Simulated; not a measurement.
What r²SCAN and CCSD(T) cost for C5H7ClO2

C5H7ClO2 (SMILES O=C(O)C1CC(Cl)C1) has 15 atoms, and is taken here as neutral and with spin multiplicity 1. A run at the CCSD(T)/def2-SVP level (151 basis functions) took 49 s, on 4 threads of an Arm Neoverse V1. Every run below took under a minute.

Neighbour distances include: C–Cl 1.79 Å, C–O 1.21 to 1.35 Å, C–C 1.50 to 1.56 Å, O–H 0.97 Å. Single points, run with an electronic-structure code. Hardware for each run: 4 threads of an Arm Neoverse V1.

Method   Basis                       Energy (hartree)  Correlation energy (hartree)  Wall time  Notes
MP2      def2-TZVPP (357 functions)  −804.26507        −1.47835                      11 s       12 frozen orbitals
CCSD(T)  def2-SVP (151 functions)    −803.50710        −1.27506                      49 s       12 frozen orbitals

No ratio is drawn from the two times, since the runs differ in settings.

Another geometry was used too. Neighbour distances include: C–Cl 1.78 Å, C–O 1.20 to 1.34 Å, C–C 1.51 to 1.55 Å, O–H 0.97 Å. Single point, computed with an electronic-structure code. Settings: def2-SVP (151 functions); no search from other starts. r²SCAN-D4 took 2.5 s on 4 threads of an Arm Neoverse V1. Result: energy −804.77490 hartree.

The CCSD(T)/def2-SVP run was launched with:
    dft run input.yaml --threads 4 --pin off --max-ram 7830MiB --events-out events.jsonl --progress --plain --runs-dir runs

Each time is the wall time of a single run on a shared host, where other jobs can slow it. The program was a development build of December 2026, and later builds may differ in speed. Unless noted, its times include a search for a lower state from other starts. Results belong to these settings; their convergence is not shown here.
